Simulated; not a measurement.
# The cost of calculations on Y3Os

The system is a crystal of composition Y3Os. A relaxation of cell and atoms at the r²SCAN level (16 atoms, 6×4×6 k mesh) took 5.0 min, on 4 threads of an Arm Neoverse V2. Every run below took under ten minutes.

Starting cell: 16 atoms, space group Pnma, edges of 7.404, 9.089 and 6.386 Å, angles of 90°, 26.86 Å³ per atom. Relaxations of cell and atoms, computed with an electronic-structure code. Settings: a 6×4×6 k mesh; no spin polarisation.

| Method | Basis | Relaxed volume (Å³/atom) | Gap (eV) | Wall time | Hardware |
| --- | --- | --- | --- | --- | --- |
| PBE | PAW, 420 eV | 26.90 | none | 3.4 min | 4 threads, Intel Xeon Platinum 8375C (Ice Lake) |
| r²SCAN | PAW, 500 eV | 26.85 | none | 5.0 min | 4 threads, Arm Neoverse V2 |

No cost ratio is given, since the runs differ in hardware and settings.

The r²SCAN run was launched with `dft run input.yaml --threads 4 --pin off --max-ram 8192MiB --backend cpu --events-out ev --progress --plain --runs-dir out`.

Each time is the wall time of a single run on a shared host, where other jobs can slow it. The times of the program are those of a development build of December 2026. The results hold for the settings shown, and need not be converged.
